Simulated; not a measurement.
# Timings for AgGeH4SO: r²SCAN and PBE0

AgGeH4SO has 8 atoms, and is taken here with a charge of +1 and with spin multiplicity 3, which need not be its ground state. A run at the PBE0/def2-TZVPD level (216 basis functions) took 26 s, on 2 threads of an Arm Neoverse V2. Every run below took under a minute.

Neighbour distances include: Ag–S 2.63 Å, Ag–O 2.37 Å, Ge–S 2.29 Å, Ge–O 1.83 Å. Single point, run with an electronic-structure code. Settings: def2-TZVPD (216 functions); unrestricted; core potential. PBE0 took 26 s on 2 threads of an Arm Neoverse V2. Result: energy −2699.05743 hartree.

Another geometry was used too. Neighbour distances include: Ag–S 2.57 Å, Ag–O 2.54 Å, Ge–S 2.26 Å, Ge–O 1.79 Å. Single point, computed with an electronic-structure code. Settings: def2-SVP (115 functions); unrestricted; no search from other starts; core potential. r²SCAN-D4 took 5.4 s on 2 threads of an Arm Neoverse V2. Result: energy −2699.00181 hartree.

The PBE0/def2-TZVPD run was launched with `dft run input.yaml --threads 2 --pin off --max-ram 4350MiB --events-out events.jsonl --progress --plain --runs-dir runs`.

Times are wall-clock times, each measured once on a host shared with other jobs, which makes it rough. The program was a development build of December 2026, and later builds may differ in speed. Unless noted, its times include a search for a lower state from other starts. The results hold for the settings shown, and need not be converged.
